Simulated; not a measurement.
# Timings for CH7B3FN3: r²SCAN, CCSD(T) and more

CH7B3FN3 (SMILES CB1NBNB(F)N1) has 15 atoms, and is taken here as neutral and with spin multiplicity 1. A run at the CCSD(T)/def2-SVP level (147 basis functions) finished in 2.3 min, on 2 threads of an Intel Xeon at 2.5 GHz (Skylake/Cascade Lake). Every run below took under five minutes.

Neighbour distances include: B–F 1.35 Å, B–N 1.42 to 1.44 Å, B–C 1.58 Å, N–H 1.01 Å. Single points, computed with an electronic-structure code. Each run used 2 threads of an Intel Xeon at 2.5 GHz (Skylake/Cascade Lake).

| Method | Basis | Energy (hartree) | Correlation energy (hartree) | Wall time | Notes |
| --- | --- | --- | --- | --- | --- |
| MP2 | def2-TZVPP (346 functions) | −380.60831 | −1.31679 | 52 s | 8 frozen orbitals |
| CCSD(T) | def2-SVP (147 functions) | −379.99888 | −1.14198 | 2.3 min | 8 frozen orbitals |

No ratio is drawn from the two times, since the runs differ in settings.

Another geometry was used too. Neighbour distances include: B–F 1.35 Å, B–N 1.41 to 1.42 Å, B–C 1.59 Å, N–H 1.01 Å. Single point, run with an electronic-structure code. Settings: def2-SVP (147 functions); no search from other starts. r²SCAN-D4 took 7.2 s on 2 threads of an Intel Xeon at 2.5 GHz (Skylake/Cascade Lake). Result: energy −380.82071 hartree, HOMO–LUMO gap 6.94 eV.

The CCSD(T)/def2-SVP run was launched with `dft run input.yaml --threads 2 --pin off --max-ram 5220MiB --events-out events.jsonl --progress --plain --runs-dir runs`.

Each time is the wall time of a single run on a shared host, where other jobs can slow it. The program was a development build of December 2026, and later builds may differ in speed. Unless noted, its times include a search for a lower state from other starts. The results hold for the settings shown, and need not be converged.
